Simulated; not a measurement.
# Timings for C5H8O: PBE, CCSD(T) and more

C5H8O (SMILES C=C(C)C(C)=O) has 14 atoms, and is taken here as neutral and with spin multiplicity 1. A run at the CCSD(T)/def2-TZVPP level (298 basis functions) finished in 19 min, on 4 threads of an Arm Neoverse V1.

Neighbour distances: C–O 1.21 Å, C–C 1.33 to 1.51 Å, C–H 1.08 to 1.09 Å. Single points, run with an electronic-structure code. Each run used 4 threads of an Arm Neoverse V1.

| Method | Basis | Energy (hartree) | Correlation energy (hartree) | HOMO–LUMO gap (eV) | Dipole (D) | Wall time | Notes |
| --- | --- | --- | --- | --- | --- | --- | --- |
| PBE-D4 | def2-TZVPP (298 functions) | −270.32266 | – | 3.11 | 2.64 | 3.6 s | also forces |
| r²SCAN-D4 | def2-TZVPP (298 functions) | −270.50388 | – | 3.58 | 2.75 | 6.0 s | also forces |
| PBE0-D4 | def2-TZVPP (298 functions) | −270.34477 | – | 5.76 | – | 3.9 s |  |
| ωB97M-V | def2-TZVPP (298 functions) | −270.53882 | – | 10.36 | 2.78 | 15 s | also forces |
| ωB97X-V | def2-TZVPP (298 functions) | −270.57672 | – | 10.49 | – | 10 s |  |
| B2PLYP | def2-TZVPP (298 functions) | −270.42882 | – | – | – | 8.5 s | 6 frozen orbitals |
| MP2 | def2-QZVPP (582 functions) | −270.08949 | −1.12614 | – | – | 46 s | 6 frozen orbitals |
| CCSD(T) | def2-TZVPP (298 functions) | −270.09705 | −1.14587 | – | – | 19 min | 6 frozen orbitals |

With matching settings and hardware, r²SCAN-D4/def2-TZVPP took about 1.7 times as long as PBE-D4/def2-TZVPP, and ωB97M-V/def2-TZVPP about 4.1 times. No ratio to PBE-D4/def2-TZVPP is drawn for the other higher levels, since the runs differ in settings.

The CCSD(T)/def2-TZVPP run was launched with `dft run in.yaml --threads 4 --pin off --events-out ev --progress --plain --max-ram 10444MiB`.

Times are wall-clock times, each measured once on a shared host, where other jobs can slow it. The program was a development build of December 2026, and later builds may differ in speed. Unless noted, its times include a search for a lower state from other starts. The results hold for the settings shown, and need not be converged.
